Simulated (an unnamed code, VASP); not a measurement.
Rb3SbCl6: PBEsol and r²SCAN

The system is a crystal of composition Rb3SbCl6. A relaxation of cell and atoms at the r²SCAN+rVV10 level (10 atoms, 4×4×4 k mesh) took 1.7 min in the unnamed code, on 4 threads of an Arm Neoverse V1.

Starting cell: 10 atoms, space group I4/mmm, edges of 8.230 Å, angles of 118.7°, 118.7° and 92.3°, 40.18 Å³ per atom. Relaxation of cell and atoms, run with the unnamed code. Settings: plane waves to 500 eV with PAW; a 4×4×4 k mesh; no spin polarisation. r²SCAN+rVV10 took 1.7 min on 4 threads of an Arm Neoverse V1. Result: relaxed volume 40.14 Å³/atom, gap 2.76 eV.

The cell is the same as at the start above. Single point with forces and stress, run with VASP 6.6.1. Settings: plane waves to 500 eV with PAW (Cl, Rb_sv, Sb); a 4×4×4 k mesh; no spin polarisation; PBEsol. Result: gap 2.55 eV, pressure 0.0 GPa, largest force 0.017 eV/Å.

The r²SCAN+rVV10 run was launched with:
    dft run input.yaml --threads 4 --pin off --max-ram 4608MiB --backend cpu --events-out ev --progress --plain --runs-dir out

Times are wall-clock times, each measured once on a host shared with other jobs, which makes it rough. The unnamed code was a development build of December 2026, and later builds may differ in speed. Gaps are read on the k mesh, which can miss the band edges. Results belong to these settings; their convergence is not shown here.
